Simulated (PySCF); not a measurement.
How long does PBE0 take for C4H7FO3?

C4H7FO3 (SMILES COC(=O)COCF) has 15 atoms, and is taken here as neutral and with spin multiplicity 1. An NMR calculation at the PBE0/pcSseg-1 level (171 basis functions) took 25 s in PySCF, on 1 thread of an Arm Neoverse V2. Every run below took under a minute.

Neighbour distances: C–F 1.38 Å, C–O 1.20 to 1.42 Å, C–C 1.52 Å, C–H 1.09 to 1.10 Å. NMR calculations with field gradients, computed with PySCF 2.14.0 (with in-house routines). Settings: density fitting. Hardware for each run: 1 thread of an Arm Neoverse V2.

Method   Basis                          Mean C shielding (ppm)  Mean H shielding (ppm)  HOMO–LUMO gap (eV)  Wall time  Notes
HCTH407  pcSseg-1 (171 functions)       84.6                    26.94                   5.42                26 s
OLYP     6-311+G(2d,p) (258 functions)  89.4                    27.24                   5.39                51 s
PBE0     pcSseg-1 (171 functions)       86.1                    27.04                   8.13                25 s       also fields on a grid

No ratio to HCTH407/pcSseg-1 is drawn for PBE0/pcSseg-1, since the runs differ in settings.

Each time is the wall time of a single run on a host shared with other jobs, which makes it rough. The results hold for the settings shown, and need not be converged.
